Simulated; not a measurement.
# C20H12S5 at 3 levels of theory: results, times and hardware

C20H12S5 has 37 atoms, and is taken here with a charge of −1 and with spin multiplicity 2. A run at the B3LYP-D4/def2-TZVP level (877 basis functions) finished in 19 s, on one NVIDIA H100 GPU and 2 threads of an AMD EPYC 7R13 (Zen 3), building on an earlier run. Every run below took under a minute.

Neighbour distances: C–S 1.73 to 1.75 Å, C–C 1.38 to 1.45 Å, C–H 1.10 Å. Single points, run with an electronic-structure code. Settings: def2-TZVP (877 functions); unrestricted; no search from other starts; density fitting. Hardware for each run: one NVIDIA H100 GPU and 2 threads of an AMD EPYC 7R13 (Zen 3).
- PBE-D4 (started from an earlier run): 15 s; energy −2758.95175 hartree
- B3LYP-D4 (started from an earlier run): 19 s; energy −2760.85384 hartree
- PBE0-D4: 28 s; energy −2759.13634 hartree

No ratio to PBE-D4 is drawn for B3LYP-D4 or PBE0-D4, because of different settings or a start from an earlier run. The highest filled level lies above zero in at least one run, where the extra charge is then held only by the finite basis.

The B3LYP-D4 run was launched with `dft run in.yaml --threads 2 --pin off --events-out ev --progress --plain --max-ram 32768MiB --backend cuda --devices 0, --max-vram 18GiB`.

Times are wall-clock times, each measured once on a host shared with other jobs, which makes it rough. Other jobs may have used the GPU too. The times of the program are those of a development build of December 2026. The results hold for the settings shown, and need not be converged.
